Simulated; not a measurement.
# The cost of calculations on B2H4Te

B2H4Te has 7 atoms, and is taken here as neutral and with spin multiplicity 1. A run at the CCSD(T)/def2-TZVPP level (168 basis functions) finished in 49 s, on 2 threads of an Arm Neoverse V1. Every run below took under a minute.

Neighbour distances: B–Te 2.25 to 2.42 Å, B–B 1.69 Å, Te–H 1.66 Å, B–H 1.19 to 1.37 Å. Single points, run with an electronic-structure code. Settings: def2-TZVPP (168 functions); core potential. Hardware for each run: 2 threads of an Arm Neoverse V1.
- PBE-D4: 2.0 s; energy −319.93686 hartree
- r²SCAN-D4: 4.2 s; energy −320.09669 hartree
- B3LYP-D4: 2.7 s; energy −320.13172 hartree
- PBE0-D4: 2.5 s; energy −319.96705 hartree, HOMO–LUMO gap 4.30 eV
- ωB97M-V: 9.0 s; energy −319.95744 hartree
- CCSD(T) (6 frozen orbitals): 49 s; energy −319.30361 hartree, correlation energy −0.73122 hartree

At the same numerical settings on the same kind of machine, r²SCAN-D4 took about 2.1 times as long as PBE-D4, ωB97M-V about 4.5 times and CCSD(T) about 24 times.

The CCSD(T) run was launched with `dft run in.yaml --threads 2 --pin off --events-out ev --progress --plain --max-ram 4352MiB`.

Times are wall-clock times, each measured once on a shared host, where other jobs can slow it. The times of the program are those of a development build of December 2026. Unless noted, its times include a search for a lower state from other starts. The results hold for the settings shown, and need not be converged.
